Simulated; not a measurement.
# What LDA and CCSD(T) cost for C2H2OSe

C2H2OSe (SMILES OC1=C[Se]1) has 6 atoms, and is taken here as neutral and with spin multiplicity 1. A run at the CCSD(T)/def2-TZVPP level (169 basis functions) took 51 s, on 2 threads of an Arm Neoverse V2. Every run below took under a minute.

Neighbour distances include: C–Se 1.94 to 2.02 Å, C–O 1.31 Å, C–C 1.28 Å, O–H 0.96 Å. Single points, run with an electronic-structure code. Each one ran with 2 threads of an Arm Neoverse V2.

| Method | Basis | Energy (hartree) | Correlation energy (hartree) | HOMO–LUMO gap (eV) | Dipole (D) | Wall time | Notes |
| --- | --- | --- | --- | --- | --- | --- | --- |
| LDA | def2-TZVPP (169 functions) | −2549.50153 | – | 2.62 | – | 0.90 s |  |
| BLYP-D4 | def2-TZVPP (169 functions) | −2554.17007 | – | 2.60 | – | 1.7 s |  |
| B97M-V | def2-TZVPP (169 functions) | −2553.69602 | – | 3.13 | – | 7.5 s |  |
| r²SCAN-D4 | def2-TZVPP (169 functions) | −2554.06405 | – | 2.99 | 1.61 | 4.1 s | also forces |
| CAM-B3LYP-D4 | def2-TZVPP (169 functions) | −2554.21322 | – | 7.06 | – | 2.8 s |  |
| HSE06-D4 | def2-TZVPP (169 functions) | −2553.70018 | – | 3.89 | – | 2.5 s |  |
| PBE0-D4 | def2-TZVPP (169 functions) | −2553.70465 | – | 4.67 | – | 2.3 s |  |
| PBE-QIDH | def2-TZVPP (169 functions) | −2553.35495 | – | – | – | 4.2 s | 12 frozen orbitals |
| MP2 | ANO-RCC-VTZP (161 functions) | −2580.66984 | −0.76550 | – | – | 6.0 s | 12 frozen orbitals |
| RPA@PBE | def2-TZVPP (169 functions) | −2552.75089 | −1.24048 | – | – | 3.8 s | 12 frozen orbitals |
| CCSD(T) | def2-TZVPP (169 functions) | −2552.42266 | −0.86353 | – | – | 51 s | 12 frozen orbitals |

With matching settings and hardware, PBE-QIDH/def2-TZVPP took about 2.5 times as long as BLYP-D4/def2-TZVPP, RPA@PBE/def2-TZVPP about 2.2 times and CCSD(T)/def2-TZVPP about 30 times. No ratio to BLYP-D4/def2-TZVPP is drawn for r²SCAN-D4/def2-TZVPP or MP2/ANO-RCC-VTZP, since the runs differ in settings.

The CCSD(T)/def2-TZVPP run was launched with `dft run in.yaml --threads 2 --pin off --events-out ev --progress --plain --max-ram 4352MiB`.

Each time is the wall time of a single run on a shared host, where other jobs can slow it. The times of the program are those of a development build of December 2026. Unless noted, its times include a search for a lower state from other starts. The results hold for the settings shown, and need not be converged.
